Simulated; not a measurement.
# Timings for C5H2MnN5O: PBE, RPA@PBE and more

C5H2MnN5O has 14 atoms, and is taken here with a charge of −1 and with spin multiplicity 2. A run at the RPA@PBE/def2-TZVP level (398 basis functions) finished in 20 s, on one NVIDIA H100 GPU and 2 threads of an AMD EPYC 7R13 (Zen 3), building on an earlier run. Every run below took under a minute.

Neighbour distances: Mn–O 2.16 Å, Mn–C 1.88 to 1.98 Å, C–N 1.18 Å, O–H 0.98 Å. Single points, computed with an electronic-structure code. Settings: unrestricted; no search from other starts.

| Method | Basis | Energy (hartree) | Correlation energy (hartree) | Wall time | Hardware | Notes |
| --- | --- | --- | --- | --- | --- | --- |
| PBE-D4 | def2-TZVP (398 functions) | −1691.13772 | – | 13 s | 1 × NVIDIA H100 + 2 threads, AMD EPYC 7R13 (Zen 3) | started from an earlier run |
| r²SCAN-D4 | def2-TZVP (398 functions) | −1691.64642 | – | 18 s | 1 × NVIDIA H100 + 2 threads, AMD EPYC 7R13 (Zen 3) | started from an earlier run |
| HF | STO-3G (75 functions) | −1668.29020 | – | 8.5 s | 2 threads, AMD EPYC 7R13 (Zen 3) |  |
| B3LYP-D4 | def2-TZVP (398 functions) | −1691.98401 | – | 16 s | 1 × NVIDIA H100 + 2 threads, AMD EPYC 7R13 (Zen 3) | started from an earlier run |
| PBE0-D4 | def2-TZVP (398 functions) | −1691.07285 | – | 21 s | 1 × NVIDIA H100 + 2 threads, AMD EPYC 7R13 (Zen 3) | started from an earlier run |
| ωB97M-V | def2-TZVP (398 functions) | −1691.70281 | – | 38 s | 1 × NVIDIA H100 + 2 threads, AMD EPYC 7R13 (Zen 3) | started from an earlier run |
| MP2 | def2-TZVP (398 functions) | −1689.94598 | −2.48401 | 12 s | 1 × NVIDIA H100 + 2 threads, AMD EPYC 7R13 (Zen 3) | 16 frozen orbitals; started from an earlier run |
| RPA@PBE | def2-TZVP (398 functions) | −1691.03682 | −3.84296 | 20 s | 1 × NVIDIA H100 + 2 threads, AMD EPYC 7R13 (Zen 3) | 16 frozen orbitals; started from an earlier run |

No ratio to PBE-D4/def2-TZVP is drawn for the higher levels, because of a start from an earlier run. ⟨S²⟩ of the unrestricted determinant reaches 3.04, against 0.75 for a pure spin state.

The RPA@PBE/def2-TZVP run was launched with `dft run in.yaml --threads 2 --pin off --events-out ev --progress --plain --max-ram 32768MiB --backend cuda --devices 0, --max-vram 18GiB`.

Times are wall-clock times, each measured once on a shared host, where other jobs can slow it. Other jobs may have used the GPU too. The program was a development build of December 2026, and later builds may differ in speed. The results hold for the settings shown, and need not be converged.
